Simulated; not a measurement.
# The cost of calculations on Ba2MoNiO6

The system is a crystal of composition Ba2MoNiO6. A run at the r²SCAN level (10 atoms, 4×4×4 k mesh) needed 16 s, on 1 thread of an AMD EPYC 9R45 (Zen 5). Every run below took under five minutes.

Cell: 10 atoms, space group Fm-3m, edges of 5.691 Å, angles of 60°, 13.03 Å³ per atom. Single points with forces, stress and populations, computed with an electronic-structure code. Settings: spin-polarised.

| Method | Basis | k mesh | Gap (eV) | Pressure (GPa) | Largest force (eV/Å) | Net moment (μB) | Wall time | Hardware | Notes |
| --- | --- | --- | --- | --- | --- | --- | --- | --- | --- |
| PBE+U | PAW, 420 eV | 6×6×6 | 2.32 | 4.8 | 0.086 | 2.00 | 71 s | 2 threads, Arm Neoverse V1 | U = 6.2 eV on Ni, 4.38 eV on Mo; also Bader charges and fields on a grid |
| r²SCAN | PAW, 500 eV | 4×4×4 | 2.11 | 0.1 | 0.016 | 2.00 | 16 s | 1 thread, AMD EPYC 9R45 (Zen 5) |  |

No ratio is drawn from the two times, since the runs differ in hardware and settings.

The starting cell is the same as above. Relaxation of cell and atoms, run with an electronic-structure code. Further output: populations. Settings: plane waves to 500 eV with PAW; a 6×6×6 k mesh; spin-polarised. r²SCAN took 38 s on 1 thread of an AMD EPYC 9R45 (Zen 5). Result: relaxed volume 13.05 Å³/atom, gap 2.11 eV, net moment 2.00 μB.

The r²SCAN (single point) run was launched with `dft run input.yaml --threads 1 --pin off --max-ram 2560MiB --backend cpu --events-out ev --progress --plain --runs-dir out`.

Times are wall-clock times, each measured once on a host shared with other jobs, which makes it rough. The times of the program are those of a development build of December 2026. With spin, its times can include a search for a lower state. Gaps are read on the k mesh, which can miss the band edges. Some runs may not have reached the lowest state. The results hold for the settings shown, and need not be converged.
